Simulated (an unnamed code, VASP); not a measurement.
# Timings for Mg4O4F: PBE and r²SCAN

The system is a slab of composition Mg4O4F. A run at the r²SCAN level (9 atoms, 9×9×1 k mesh) took 36 min in VASP, with 1 MPI rank on an Intel Xeon Platinum 8375C (Ice Lake).

Cell: 9 atoms, edges of 6.589, 6.589 and 17.300 Å, angles of 90°, 90° and 120°. Single point with forces, populations and fields on a grid, run with the unnamed code. Settings: plane waves to 420 eV with PAW (an earlier set); a 6×6×1 k mesh; spin-polarised; PBE-D3(BJ). Result: gap 0.07 eV, largest force 1.045 eV/Å, net moment 1.00 μB.

The forces show that the atoms are well away from equilibrium.

Another structure of this composition: 9 atoms, edges of 2.973, 2.973 and 27.496 Å, angles of 90°, 90° and 120°. Single point with forces, stress, populations and fields on a grid, computed with VASP 6.6.1. Settings: plane waves to 580 eV with PAW (F, Mg, O); a 9×9×1 k mesh; spin-polarised. r²SCAN took 36 min with 1 MPI rank on an Intel Xeon Platinum 8375C (Ice Lake). Result: no gap, largest force 1.011 eV/Å.

The forces show that the atoms are well away from equilibrium. The time of r²SCAN includes a first step with PBE, which took 15 min.

Each step of the r²SCAN run was launched with `mpirun -np 1 vasp_std > vasp.out`.

Times are wall-clock times, each measured once on a shared host, where other jobs can slow it. Gaps lie between the cell's highest filled and lowest empty level on the k mesh. The results hold for the settings shown, and need not be converged.
